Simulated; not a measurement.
# TiMo23HS48 at 2 levels of theory: results, times and hardware

The system is a supercell of composition TiMo23HS48. A run at the r²SCAN level (73 atoms, 1×1×1 shifted k mesh) took 16 s, on one NVIDIA H100 GPU and 4 threads of an AMD EPYC 7R13 (Zen 3). Every run below took under a minute.

Cell: 73 atoms, edges of 10.816, 10.816 and 12.083 Å, angles of 90°, 90° and 120°, 16.77 Å³ per atom. Single points with forces, computed with an electronic-structure code. Settings: spin-polarised; total moment held. Each one ran with one NVIDIA H100 GPU and 4 threads of an AMD EPYC 7R13 (Zen 3).

| Method | Basis | k mesh | Gap (eV) | Largest force (eV/Å) | Net moment (μB) | Wall time | Notes |
| --- | --- | --- | --- | --- | --- | --- | --- |
| PBE | PAW (an earlier set), 420 eV | 2×2×2 shifted | none | 0.083 | 1.00 | 21 s | started from an earlier run; also populations, field gradients and analysis of states |
| r²SCAN | PAW (an earlier set), 500 eV | 1×1×1 shifted | 0.17 | 0.316 | 1.00 | 16 s |  |

No ratio is drawn from the two times, since the runs differ in settings.

Each time is the wall time of a single run on a host shared with other jobs, which makes it rough. Other jobs may have used the GPU too. The program was a development build of December 2026, and later builds may differ in speed. With spin, its times can include a search for a lower state. Gaps lie between the cell's highest filled and lowest empty level on the k mesh. Some runs may not have reached the lowest state. The results hold for the settings shown, and need not be converged.
